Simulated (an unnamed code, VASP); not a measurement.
# KBaH3: results and run times by method

The system is a crystal of composition KBaH3. A relaxation of cell and atoms at the r²SCAN+rVV10 level (10 atoms, 4×4×4 k mesh) needed 84 min in VASP, with 1 MPI rank on an AMD EPYC (Zen 5).

Starting cell: 10 atoms, space group R3c, edges of 6.837 Å, angles of 59.8°, 22.51 Å³ per atom. Relaxation of cell and atoms, computed with VASP 6.6.1. Settings: plane waves to 550 eV with PAW (Ba_sv, H, K_sv); a 4×4×4 k mesh; no spin polarisation. r²SCAN+rVV10 took 84 min with 1 MPI rank on an AMD EPYC (Zen 5). Result: relaxed volume 23.19 Å³/atom, gap 3.15 eV.

The time of r²SCAN+rVV10 includes a first relaxation with PBE, which took 11 min.

Starting cell: 10 atoms, space group R3c, edges of 6.683 Å, angles of 58.7°, 20.49 Å³ per atom. Relaxation of cell and atoms, run with the unnamed code. Settings: plane waves to 420 eV with PAW; a 4×4×4 k mesh; no spin polarisation; PBEsol on 4 threads of an Arm Neoverse V1. Result: relaxed volume 22.51 Å³/atom, gap 2.69 eV.

Each step of the r²SCAN+rVV10 run was launched with `mpirun -np 1 vasp_std > vasp.out`.

Times are wall-clock times, each measured once on a host shared with other jobs, which makes it rough. Gaps are read on the k mesh, which can miss the band edges. The results hold for the settings shown, and need not be converged.
